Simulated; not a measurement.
# CH3CuO2: results and run times by method

CH3CuO2 has 7 atoms, and is taken here as neutral and with spin multiplicity 1. A run at the r²SCAN-D4/def2-SVP level (88 basis functions) finished in 2.9 s, on 2 threads of an Arm Neoverse N1. Every run below took under ten seconds.

Neighbour distances: Cu–C 1.92 Å, C–O 1.31 Å, Cu–H 1.48 Å, O–H 0.98 Å. Single points, run with an electronic-structure code. Each run used 2 threads of an Arm Neoverse N1.
- r²SCAN-D4 (def2-SVP, 88 functions; no search from other starts): 2.9 s; energy −1830.33581 hartree
- HF (STO-3G, 36 functions): 1.5 s; energy −1807.05303 hartree

No ratio is drawn from the two times, since the runs differ in settings.

The r²SCAN-D4/def2-SVP run was launched with `dft run input.yaml --threads 2 --pin off --max-ram 4350MiB --events-out events.jsonl --progress --plain --runs-dir runs`.

Times are wall-clock times, each measured once on a shared host, where other jobs can slow it. The times of the program are those of a development build of December 2026. Unless noted, its times include a search for a lower state from other starts. The results hold for the settings shown, and need not be converged.
